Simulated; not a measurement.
CH3FSSe at 11 levels of theory: results, times and hardware

CH3FSSe (SMILES FC(S)[SeH]) has 7 atoms, and is taken here as neutral and with spin multiplicity 1. A run at the CCSD(T)/def2-TZVPP level (194 basis functions) needed 2.9 min, on 2 threads of an Intel Xeon at 2.5 GHz. Every run below took under five minutes.

Neighbour distances include: C–Se 1.96 Å, C–S 1.79 Å, C–F 1.37 Å, Se–H 1.47 Å. Single points, computed with an electronic-structure code. Hardware for each run: 2 threads of an Intel Xeon at 2.5 GHz.

Method      Basis                       Energy (hartree)  Correlation energy (hartree)  HOMO–LUMO gap (eV)  Dipole (D)  Wall time  Notes
LDA         def2-TZVPP (194 functions)  −2933.76407       –                             4.28                –           3.0 s
BLYP-D4     def2-TZVPP (194 functions)  −2939.57452       –                             4.25                –           4.4 s
B97M-V      def2-TZVPP (194 functions)  −2938.97688       –                             4.89                –           18 s
r²SCAN-D4   def2-TZVPP (194 functions)  −2939.45244       –                             4.84                1.79        11 s       also forces
HSE06-D4    def2-TZVPP (194 functions)  −2938.98317       –                             5.65                –           8.1 s
PBE0-D4     def2-TZVPP (194 functions)  −2938.99399       –                             6.43                –           7.0 s
r²SCAN0-D4  def2-TZVPP (194 functions)  −2939.42089       –                             6.76                –           12 s
PBE-QIDH    def2-TZVPP (194 functions)  −2938.56714       –                             –                   –           13 s       16 frozen orbitals
MP2         def2-QZVPP (363 functions)  −2937.76659       −1.22714                      –                   –           51 s       16 frozen orbitals
RPA@PBE     def2-TZVPP (194 functions)  −2937.78526       −1.36986                      –                   –           11 s       16 frozen orbitals
CCSD(T)     def2-TZVPP (194 functions)  −2937.41195       −0.93746                      –                   –           2.9 min    16 frozen orbitals

On like hardware and at like settings, PBE-QIDH/def2-TZVPP took about 4.2 times as long as LDA/def2-TZVPP, RPA@PBE/def2-TZVPP about 3.6 times and CCSD(T)/def2-TZVPP about 59 times. No ratio to LDA/def2-TZVPP is drawn for r²SCAN-D4/def2-TZVPP or MP2/def2-QZVPP, since the runs differ in settings.

The CCSD(T)/def2-TZVPP run was launched with:
    dft run in.yaml --threads 2 --pin off --events-out ev --progress --plain --max-ram 4352MiB

Times are wall-clock times, each measured once on a host shared with other jobs, which makes it rough. The times of the program are those of a development build of December 2026. Unless noted, its times include a search for a lower state from other starts. Results belong to these settings; their convergence is not shown here.
